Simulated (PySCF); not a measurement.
# The cost of calculations on CH2OS

CH2OS (SMILES [CH2][S+]=O) has 5 atoms, and is taken here with a charge of +1 and with spin multiplicity 2. A run at the PBE0-D3(BJ)/def2-TZVPD level (141 basis functions) took 7.3 s in PySCF, on 1 thread of an Arm Neoverse N1. Every run below took under ten seconds.

Neighbour distances: S–O 1.51 Å, C–S 1.67 Å, C–H 1.10 Å. Single points, run with PySCF 2.14.0 (with in-house routines). Settings: unrestricted; density fitting.
- HSE06 (def2-TZVP, 111 functions): 9.0 s on 1 thread of an Arm Neoverse N1; energy −512.12727 hartree
- PBE0-D3(BJ) (def2-TZVPD, 141 functions): 7.3 s on 1 thread of an Arm Neoverse N1; energy −512.10253 hartree
- ωB97X-D3(BJ) (def2-TZVP, 111 functions): 4.4 s on 1 thread of an Arm Neoverse V1; energy −512.39866 hartree

No ratio to HSE06/def2-TZVP is drawn for PBE0-D3(BJ)/def2-TZVPD or ωB97X-D3(BJ)/def2-TZVP, since the runs differ in hardware or settings.

Each time is the wall time of a single run on a shared host, where other jobs can slow it. Results belong to these settings; their convergence is not shown here.
